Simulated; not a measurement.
# Au13H12 at 8 levels of theory: results, times and hardware

Au13H12 has 25 atoms, and is taken here with a charge of +1 and with spin multiplicity 1. A run at the RPA@PBE/def2-SVP level (476 basis functions) took 13 s, on one NVIDIA H100 GPU and 2 threads of an AMD EPYC 7R13 (Zen 3), building on an earlier run. Every run below took under a minute.

Neighbour distances: Au–Au 2.66 to 3.31 Å, Au–H 1.59 to 1.97 Å. Single points, computed with an electronic-structure code. Settings: core potential. Each run used one NVIDIA H100 GPU and 2 threads of an AMD EPYC 7R13 (Zen 3).

| Method | Basis | Energy (hartree) | Correlation energy (hartree) | HOMO–LUMO gap (eV) | Wall time | Notes |
| --- | --- | --- | --- | --- | --- | --- |
| PBE-D4 | def2-TZVP (592 functions) | −1772.56496 | – | 1.46 | 5.0 s | no search from other starts; density fitting; started from an earlier run |
| r²SCAN-D4 | def2-TZVP (592 functions) | −1772.79305 | – | 1.63 | 8.0 s | no search from other starts; density fitting; started from an earlier run |
| HF | def2-TZVPD (667 functions) | −1759.12140 | – | – | 19 s | density fitting; also forces |
| PBE0-D4 | def2-TZVP (592 functions) | −1771.91845 | – | 2.72 | 8.5 s | no search from other starts; density fitting; started from an earlier run; also forces |
| r²SCANh-D4 | def2-TZVP (592 functions) | −1772.45005 | – | 2.12 | 8.5 s | no search from other starts; density fitting; started from an earlier run |
| B2PLYP | def2-TZVP (592 functions) | −1769.34270 | – | – | 9.5 s | no frozen orbitals; no search from other starts; density fitting; started from an earlier run |
| MP2 | def2-SVP (476 functions) | −1764.34414 | −5.38069 | – | 11 s | no frozen orbitals; no search from other starts; started from an earlier run |
| RPA@PBE | def2-SVP (476 functions) | −1765.41843 | −6.81176 | – | 13 s | no frozen orbitals; no search from other starts; started from an earlier run |

No ratio to PBE-D4/def2-TZVP is drawn for the higher levels, because of different settings or a start from an earlier run.

The RPA@PBE/def2-SVP run was launched with `dft run in.yaml --threads 2 --pin off --events-out ev --progress --plain --max-ram 32768MiB --backend cuda --devices 0, --max-vram 18GiB`.

Times are wall-clock times, each measured once on a host shared with other jobs, which makes it rough. Other jobs may have used the GPU too. The times of the program are those of a development build of December 2026. Unless noted, its times include a search for a lower state from other starts. The results hold for the settings shown, and need not be converged.
